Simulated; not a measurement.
# Timings for AlSiNH4O: HF and r²SCAN

AlSiNH4O has 8 atoms, and is taken here as neutral and with spin multiplicity 1. A run at the r²SCAN-D4/def2-SVP level (84 basis functions) finished in 2.9 s, on 2 threads of an Intel Xeon at 2.5 GHz (Skylake/Cascade Lake). Every run below took under ten seconds.

Neighbour distances: Si–O 1.63 Å, Al–O 1.70 Å, Si–H 1.50 Å, N–H 1.02 Å. No bond of normal length joins AlSiHO and NH3, which come within 2.50 Å. Single points, computed with an electronic-structure code. Each run used 2 threads of an Intel Xeon at 2.5 GHz (Skylake/Cascade Lake).
- r²SCAN-D4 (def2-SVP, 84 functions; no search from other starts): 2.9 s; energy −663.93497 hartree, HOMO–LUMO gap 1.97 eV
- HF (STO-3G, 32 functions): 0.39 s; energy −654.47063 hartree

No cost ratio is given, since the runs differ in settings.

The r²SCAN-D4/def2-SVP run was launched with `dft run input.yaml --threads 2 --pin off --max-ram 4350MiB --events-out events.jsonl --progress --plain --runs-dir runs`.

Each time is the wall time of a single run on a host shared with other jobs, which makes it rough. The program was a development build of December 2026, and later builds may differ in speed. Unless noted, its times include a search for a lower state from other starts. Results belong to these settings; their convergence is not shown here.
